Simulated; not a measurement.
The cost of calculations on GePN

GePN has 3 atoms, and is taken here with a charge of +1 and with spin multiplicity 2. A run at the RPA@PBE/cc-pVTZ level (107 basis functions) needed 17 s, on one NVIDIA H100 GPU and 2 threads of an AMD EPYC 7R13 (Zen 3). Every run below took under a minute.

Neighbour distances: Ge–P 2.11 Å, Ge–N 1.69 Å. Single points, run with an electronic-structure code. Settings: cc-pVTZ (107 functions); unrestricted.

Method   Energy (hartree)  Correlation energy (hartree)  Wall time  Hardware                                            Notes
PBE      −2472.16645       –                             5.5 s      1 × NVIDIA H100 + 2 threads, AMD EPYC 7R13 (Zen 3)
r²SCAN   −2472.62698       –                             6.0 s      1 × NVIDIA H100 + 2 threads, AMD EPYC 7R13 (Zen 3)
HF       −2470.20473       –                             24 s       1 thread, AMD EPYC 7R13 (Zen 3)
B3LYP    −2472.74797       –                             9.0 s      1 × NVIDIA H100 + 2 threads, AMD EPYC 7R13 (Zen 3)
PBE0     −2472.22929       –                             8.5 s      1 × NVIDIA H100 + 2 threads, AMD EPYC 7R13 (Zen 3)
ωB97M-V  −2472.52801       –                             13 s       1 × NVIDIA H100 + 2 threads, AMD EPYC 7R13 (Zen 3)
B2PLYP   −2472.10766       –                             7.5 s      1 × NVIDIA H100 + 2 threads, AMD EPYC 7R13 (Zen 3)  20 frozen orbitals
RPA@PBE  −2470.76854       −0.67302                      17 s       1 × NVIDIA H100 + 2 threads, AMD EPYC 7R13 (Zen 3)  20 frozen orbitals

No ratio to PBE is drawn for the higher levels, because of searches for a lower state. ⟨S²⟩ of the unrestricted determinant reaches 2.14, against 0.75 for a pure spin state.

The RPA@PBE run was launched with:
    dft run in.yaml --threads 2 --pin off --events-out ev --progress --plain --max-ram 24576MiB --backend cuda --devices 0, --max-vram 18GiB

Times are wall-clock times, each measured once on a shared host, where other jobs can slow it. Other jobs may have used the GPU too. The times of the program are those of a development build of December 2026. Unless noted, its times include a search for a lower state from other starts. Results belong to these settings; their convergence is not shown here.
